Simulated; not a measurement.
The cost of calculations on SO2F2

SO2F2 has 5 atoms, and is taken here with a charge of +1 and with spin multiplicity 2. A run at the CCSD(T)/def2-SVP level (74 basis functions) finished in 23 s, on 1 thread of an Intel Xeon Platinum 8259CL (Cascade Lake). Every run below took under a minute.

Neighbour distances: S–F 1.52 Å, S–O 1.42 to 1.52 Å. Single points, computed with an electronic-structure code. Settings: def2-SVP (74 functions); unrestricted. Each one ran with 1 thread of an Intel Xeon Platinum 8259CL (Cascade Lake).

Method   Energy (hartree)  Correlation energy (hartree)  Wall time  Notes
BLYP     −747.36193        –                             5.4 s
PBE      −746.89780        –                             7.5 s
r²SCAN   −747.20525        –                             13 s
HF       −745.16040        –                             9.6 s
B3LYP    −747.37583        –                             4.5 s
PBE0-D4  −746.89494        –                             5.1 s
ωB97M-V  −747.26146        –                             26 s
B2PLYP   −746.95815        –                             8.1 s      9 frozen orbitals
MP2      −746.00960        −0.84919                      12 s       9 frozen orbitals
RPA@PBE  −746.36176        −1.29991                      9.6 s      9 frozen orbitals
CCSD(T)  −746.04865        −0.88825                      23 s       9 frozen orbitals

No ratio to PBE is drawn for the higher levels, because of different settings or searches for a lower state. MP2 gives 96 % of the correlation energy of CCSD(T).

The CCSD(T) run was launched with:
    dft run job.yaml --threads 1 --pin off --max-ram 3480MiB --events-out events.jsonl --progress --plain --runs-dir runs

Each time is the wall time of a single run on a shared host, where other jobs can slow it. The program was a development build of December 2026, and later builds may differ in speed. Unless noted, its times include a search for a lower state from other starts. The results hold for the settings shown, and need not be converged.
